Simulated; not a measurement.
# C2H10BClSi2: results and run times by method

C2H10BClSi2 (SMILES B[SiH](C)[SiH](C)Cl) has 16 atoms, and is taken here as neutral and with spin multiplicity 1. A geometry optimisation at the B3LYP-D4/6-31G* level (122 basis functions) finished in 2.5 min, on 2 threads of an Intel Xeon Platinum 8259CL (Cascade Lake). Every run below took under five minutes.

Neighbour distances at the start include: Si–Cl 2.04 Å, Si–Si 2.26 Å, Si–C 1.83 to 1.84 Å, B–Si 1.92 Å. Geometry optimisations, computed with an electronic-structure code. Settings: 6-31G* (122 functions).

| Method | Energy (hartree) | Dipole (D) | Wall time | Hardware |
| --- | --- | --- | --- | --- |
| HF | −1143.59574 | 2.75 | 71 s | 2 threads, Arm Neoverse V1 |
| B3LYP-D4 | −1146.33386 | 2.25 | 2.5 min | 2 threads, Intel Xeon Platinum 8259CL (Cascade Lake) |

No ratio is drawn from the two times, since the runs differ in hardware.

The B3LYP-D4 run was launched with `dft run input.yaml --threads 2 --pin off --max-ram 3072MiB --backend cpu --events-out ev --progress --plain --runs-dir out`.

Each time is the wall time of a single run on a shared host, where other jobs can slow it. The times of the program are those of a development build of December 2026. Unless noted, its times include a search for a lower state from other starts. Results belong to these settings; their convergence is not shown here.
